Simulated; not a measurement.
# Timings for Zr31AsO64: PBE, HSE06 and more

The system is a supercell of composition Zr31AsO64 with a charge of +1 per cell. A run at the HSE06 level (96 atoms, 1×1×1 k mesh) finished in 2.5 min, on 8 threads of an AMD EPYC 7R43 (Zen 3), building on an earlier run. Every run below took under five minutes.

Cell: 96 atoms, edges of 10.241, 10.241 and 10.568 Å, angles of 90°, 11.55 Å³ per atom. Single points with forces, computed with an electronic-structure code. Settings: no spin polarisation. Hardware for each run: 8 threads of an AMD EPYC 7R43 (Zen 3).
- PBE (plane waves to 420 eV with PAW (an earlier set); 2×2×2 shifted mesh; started from an earlier run; also populations and analysis of states): 78 s; gap 4.22 eV, largest force 0.055 eV/Å
- r²SCAN (plane waves to 500 eV with PAW (an earlier set); 1×1×1 mesh): 16 s; gap 4.62 eV, largest force 0.611 eV/Å
- HSE06 (plane waves to 420 eV with PAW (an earlier set); 1×1×1 mesh; started from an earlier run; also populations and analysis of states): 2.5 min; gap 5.76 eV, largest force 0.807 eV/Å

No ratio to PBE is drawn for r²SCAN or HSE06, since the runs differ in settings.

The HSE06 run was launched with `dft run input.yaml --threads 8 --pin off --max-ram 19783MiB --backend cpu --events-out ev --progress --plain --runs-dir out`.

Each time is the wall time of a single run on a host shared with other jobs, which makes it rough. The times of the program are those of a development build of December 2026. Gaps lie between the cell's highest filled and lowest empty level on the k mesh. The results hold for the settings shown, and need not be converged.
